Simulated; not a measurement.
Timings for C4H6FN2S: r²SCAN, CCSD(T) and more

C4H6FN2S (SMILES Fc1[nH]c(CS)c[nH+]1) has 14 atoms, and is taken here with a charge of +1 and with spin multiplicity 1. A run at the CCSD(T)/def2-SVP level (146 basis functions) finished in 37 s, on 4 threads of an Arm Neoverse V1. Every run below took under a minute.

Neighbour distances include: C–S 1.83 Å, C–F 1.29 Å, C–N 1.33 to 1.39 Å, C–C 1.37 to 1.49 Å. Single points, run with an electronic-structure code. Each one ran with 4 threads of an Arm Neoverse V1.

Method   Basis                       Energy (hartree)  Correlation energy (hartree)  Wall time  Notes
MP2      def2-TZVPP (343 functions)  −762.20848        −1.44995                      10 s       12 frozen orbitals
CCSD(T)  def2-SVP (146 functions)    −761.45516        −1.25349                      37 s       12 frozen orbitals

No ratio is drawn from the two times, since the runs differ in settings.

Another geometry was used too. Neighbour distances include: C–S 1.86 Å, C–F 1.30 Å, C–N 1.32 to 1.38 Å, C–C 1.37 to 1.48 Å. Single point, run with an electronic-structure code. Settings: def2-SVP (146 functions); no search from other starts. r²SCAN-D4 took 2.1 s on 4 threads of an Arm Neoverse V1. Result: energy −762.71328 hartree.

The CCSD(T)/def2-SVP run was launched with:
    dft run input.yaml --threads 4 --pin off --max-ram 7830MiB --events-out events.jsonl --progress --plain --runs-dir runs

Times are wall-clock times, each measured once on a host shared with other jobs, which makes it rough. The times of the program are those of a development build of December 2026. Unless noted, its times include a search for a lower state from other starts. The results hold for the settings shown, and need not be converged.
